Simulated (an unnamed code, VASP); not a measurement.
Timings for MgZrO3: PBEsol, HSE06 and more

The system is a crystal of composition MgZrO3. A run at the HSE06 level (10 atoms, 4×4×4 k mesh) needed 13 min in VASP, on one NVIDIA H100 GPU and 1 MPI rank on an AMD EPYC 7R13 (Zen 3).

Cell: 10 atoms, space group R3c, edges of 5.694 Å, angles of 55.8°, 11.78 Å³ per atom. Single points with forces and stress, run with VASP 6.6.1. Settings: plane waves to 520 eV with PAW (Mg, O, Zr_sv); no spin polarisation.

Method  k mesh  Gap (eV)  Pressure (GPa)  Largest force (eV/Å)  Wall time  Hardware                                               Notes
PBEsol  6×6×6   4.69      −5.0            0.092                 6.6 min    1 MPI rank, Intel Xeon Platinum 8259CL (Cascade Lake)  also fields on a grid
HSE06   4×4×4   6.49      −5.1            0.143                 13 min     1 × NVIDIA H100 + 1 MPI rank, AMD EPYC 7R13 (Zen 3)    PRECFOCK = Fast
PBE0    4×4×4   7.27      −5.2            0.136                 24 min     1 × NVIDIA H100 + 1 MPI rank, AMD EPYC 7R13 (Zen 3)    PRECFOCK = Fast; also fields on a grid

No ratio to PBEsol is drawn for HSE06 or PBE0, since the runs differ in hardware and settings. The times of HSE06 and PBE0 include a first step with PBE, which took 23 s and 25 s. A busy host probably lengthened the runs of HSE06 and PBE0.

Starting cell: 10 atoms, space group R3c, edges of 5.629 Å, angles of 56°, 11.44 Å³ per atom. Relaxation of cell and atoms, run with the unnamed code. Settings: plane waves to 500 eV with PAW; a 6×6×6 k mesh; no spin polarisation; r²SCAN+rVV10. Result: relaxed volume 11.40 Å³/atom, gap 5.33 eV.

Each step of the HSE06 run was launched with:
    mpirun -np 1 vasp_std > vasp.out

Each time is the wall time of a single run on a shared host, where other jobs can slow it. Other jobs may have used the GPU too. The unnamed code was a development build of December 2026. Gaps are read on the k mesh, which can miss the band edges. Results belong to these settings; their convergence is not shown here.
